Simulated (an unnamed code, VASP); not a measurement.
# The cost of calculations on Ga3AlAs4

The system is a crystal of composition Ga3AlAs4. A run at the HSE06 level (8 atoms, 4×4×2 k mesh) needed 3.5 min in the unnamed code, on 4 threads of an Arm Neoverse V1.

Cell: 8 atoms, space group Cm, edges of 6.944, 6.944 and 6.941 Å, angles of 99.6°, 99.6° and 33.6°, 22.79 Å³ per atom. Single points with forces, stress and bands on a path, run with the unnamed code. Settings: no spin polarisation. Each one ran with 4 threads of an Arm Neoverse V1.
- PBE (plane waves to 420 eV with PAW; 6×6×4 mesh): 26 s; gap 0.74 eV, pressure 2.5 GPa, largest force 0.059 eV/Å
- r²SCAN (plane waves to 500 eV with PAW; 6×6×4 mesh): 34 s; gap 1.22 eV, pressure 0.0 GPa, largest force 0.003 eV/Å
- HSE06 (plane waves to 420 eV with PAW; 4×4×2 mesh): 3.5 min; gap 1.61 eV, pressure 0.5 GPa, largest force 0.045 eV/Å
- PBE0 (plane waves to 420 eV with PAW; 4×4×2 mesh; also fields on a grid): 3.5 min; gap 2.22 eV, pressure 0.3 GPa, largest force 0.038 eV/Å

No ratio to PBE is drawn for r²SCAN, HSE06 or PBE0, since the runs differ in settings.

Starting cell: 8 atoms, space group Cm, edges of 7.031, 7.031 and 7.027 Å, angles of 99.7°, 99.7° and 33.6°, 23.65 Å³ per atom. Relaxation of cell and atoms, computed with VASP 6.6.1. Settings: plane waves to 550 eV with PAW (Al, As, Ga_d); a 6×6×4 k mesh; no spin polarisation. r²SCAN result: relaxed volume 22.80 Å³/atom, gap 1.20 eV.

The HSE06 run was launched with `dft run input.yaml --threads 4 --pin off --max-ram 6451MiB --backend cpu --events-out ev --progress --plain --runs-dir out`.

Each time is the wall time of a single run on a shared host, where other jobs can slow it. The unnamed code was a development build of December 2026, and later builds may differ in speed. Gaps are read on the k mesh, which can miss the band edges. Results belong to these settings; their convergence is not shown here.
